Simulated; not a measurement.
# The cost of calculations on Cu2Br2

Cu2Br2 has 4 atoms, and is taken here as neutral and with spin multiplicity 5, which need not be its ground state. A run at the PBE0-D4/def2-TZVP level (186 basis functions) took 23 s, on 4 threads of an Arm Neoverse N1, building on an earlier run. Every run below took under a minute.

Neighbour distances: Cu–Br 2.48 Å. Single points, run with an electronic-structure code. Settings: unrestricted; no search from other starts. Hardware for each run: 4 threads of an Arm Neoverse N1.

| Method | Basis | Energy (hartree) | Wall time | Notes |
| --- | --- | --- | --- | --- |
| PBE-D4 | def2-TZVP (186 functions) | −8428.06527 | 9.5 s | started from an earlier run |
| B97M-V | def2-TZVP (186 functions) | −8427.70495 | 36 s | started from an earlier run |
| r²SCAN-D4 | def2-TZVP (186 functions) | −8429.27177 | 23 s | started from an earlier run |
| HF | 6-31G (108 functions) | −8421.51671 | 8.0 s |  |
| B3LYP-D4 | 6-31G (108 functions) | −8428.11531 | 13 s |  |
| BHLYP-D4 | def2-TZVP (186 functions) | −8429.19814 | 44 s | started from an earlier run |
| PBE0-D4 | def2-TZVP (186 functions) | −8428.23116 | 23 s | started from an earlier run |

On like hardware and at like settings, B3LYP-D4/6-31G took about 1.6 times as long as HF/6-31G. No ratio to HF/6-31G is drawn for BHLYP-D4/def2-TZVP or PBE0-D4/def2-TZVP, since the runs differ in settings.

The PBE0-D4/def2-TZVP run was launched with `dft run in.yaml --threads 4 --pin off --events-out ev --progress --plain --max-ram 4787MiB`.

Times are wall-clock times, each measured once on a shared host, where other jobs can slow it. The times of the program are those of a development build of December 2026. The results hold for the settings shown, and need not be converged.
